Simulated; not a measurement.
# Si2PH4: results and run times by method

Si2PH4 (SMILES [SiH2][SiH]=P) has 7 atoms, and is taken here as neutral and with spin multiplicity 2. A run at the r²SCAN-D4/def2-SVP level (74 basis functions) finished in 1.9 s, on 1 thread of an Intel Xeon 6975P-C (Granite Rapids). Every run below took under ten seconds.

Neighbour distances: Si–P 2.11 Å, Si–Si 2.24 Å, P–H 1.39 Å, Si–H 1.46 to 1.47 Å. Single points, run with an electronic-structure code. Settings: unrestricted. Each run used 1 thread of an Intel Xeon 6975P-C (Granite Rapids).

| Method | Basis | Energy (hartree) | Wall time | Notes |
| --- | --- | --- | --- | --- |
| r²SCAN-D4 | def2-SVP (74 functions) | −922.30199 | 1.9 s | no search from other starts |
| HF | STO-3G (31 functions) | −910.34988 | 0.22 s |  |

No ratio is drawn from the two times, since the runs differ in settings. ⟨S²⟩ of the unrestricted determinant reaches 1.37, against 0.75 for a pure spin state.

The r²SCAN-D4/def2-SVP run was launched with `dft run input.yaml --threads 1 --pin off --max-ram 2610MiB --events-out events.jsonl --progress --plain --runs-dir runs`.

Each time is the wall time of a single run on a host shared with other jobs, which makes it rough. The program was a development build of December 2026, and later builds may differ in speed. Unless noted, its times include a search for a lower state from other starts. The results hold for the settings shown, and need not be converged.
